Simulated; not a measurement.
# What PBE and CCSDT(Q) cost for Si2H5

Si2H5 has 7 atoms, and is taken here with a charge of +1 and with spin multiplicity 3, which need not be its ground state. A run at the CCSDT(Q)/cc-pVDZ level (61 basis functions) finished in 4.3 s, on one NVIDIA H100 GPU and 2 threads of an AMD EPYC 7R13 (Zen 3). Every run below took under ten seconds.

Neighbour distances: Si–Si 2.33 Å, Si–H 1.49 Å. Single points, computed with an electronic-structure code. Settings: cc-pVDZ (61 functions); unrestricted.

| Method | Energy (hartree) | Correlation energy (hartree) | Wall time | Hardware | Notes |
| --- | --- | --- | --- | --- | --- |
| PBE | −581.22141 | – | 6.0 s | 1 thread, AMD EPYC 7R13 (Zen 3) |  |
| r²SCAN | −581.47403 | – | 8.5 s | 1 thread, AMD EPYC 7R13 (Zen 3) |  |
| HF | −580.35546 | – | 0.67 s | 1 thread, AMD EPYC 7R13 (Zen 3) |  |
| B3LYP | −581.57291 | – | 2.4 s | 1 thread, AMD EPYC 7R13 (Zen 3) |  |
| PBE0 | −581.28128 | – | 2.6 s | 1 thread, AMD EPYC 7R13 (Zen 3) |  |
| ωB97M-V | −581.45688 | – | 8.0 s | 1 thread, AMD EPYC 7R13 (Zen 3) |  |
| B2PLYP | −581.26270 | – | 2.1 s | 1 thread, AMD EPYC 7R13 (Zen 3) | 10 frozen orbitals |
| RPA@PBE | −580.72305 | −0.39795 | 8.0 s | 1 thread, AMD EPYC 7R13 (Zen 3) | 10 frozen orbitals |
| CCSD(T) | −580.58086 | −0.22540 | 5.0 s | 1 thread, AMD EPYC 7R13 (Zen 3) | 10 frozen orbitals |
| CCSDT(Q) | −580.58258 | −0.22712 | 4.3 s | 1 × NVIDIA H100 + 2 threads, AMD EPYC 7R13 (Zen 3) | 10 frozen orbitals |

No ratio to PBE is drawn for the higher levels, because of different hardware or searches for a lower state. CCSDT(Q) lies 1.72 millihartree below CCSD(T).

The CCSDT(Q) run was launched with `dft run in.yaml --threads 2 --pin off --events-out ev --progress --plain --max-ram 16896MiB --backend cuda --devices 0, --max-vram 18GiB`.

Each time is the wall time of a single run on a host shared with other jobs, which makes it rough. Other jobs may have used the GPU too. The times of the program are those of a development build of December 2026. Unless noted, its times include a search for a lower state from other starts. The results hold for the settings shown, and need not be converged.
